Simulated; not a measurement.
# How long does PBE0 take for C4H7K?

C4H7K has 12 atoms, and is taken here as neutral and with spin multiplicity 3, which need not be its ground state. A run at the PBE0/def2-TZVPD level (247 basis functions) took 23 s, on 2 threads of an Arm Neoverse V2. Every run below took under a minute.

Neighbour distances: K–C 2.80 to 2.81 Å, C–C 1.40 to 1.51 Å, C–H 1.09 to 1.10 Å. Single point, computed with an electronic-structure code. Settings: def2-TZVPD (247 functions); unrestricted. PBE0 took 23 s on 2 threads of an Arm Neoverse V2. Result: energy −756.15495 hartree.

Another geometry was used too. Neighbour distances: K–C 2.81 Å, C–C 1.41 to 1.52 Å, C–H 1.10 Å. Single point, computed with an electronic-structure code. Settings: def2-SVP (115 functions); unrestricted; no search from other starts. r²SCAN-D4 took 5.4 s on 2 threads of an Arm Neoverse V2. Result: energy −756.14262 hartree.

The PBE0/def2-TZVPD run was launched with `dft run input.yaml --threads 2 --pin off --max-ram 4350MiB --events-out events.jsonl --progress --plain --runs-dir runs`.

Times are wall-clock times, each measured once on a shared host, where other jobs can slow it. The program was a development build of December 2026, and later builds may differ in speed. Unless noted, its times include a search for a lower state from other starts. The results hold for the settings shown, and need not be converged.
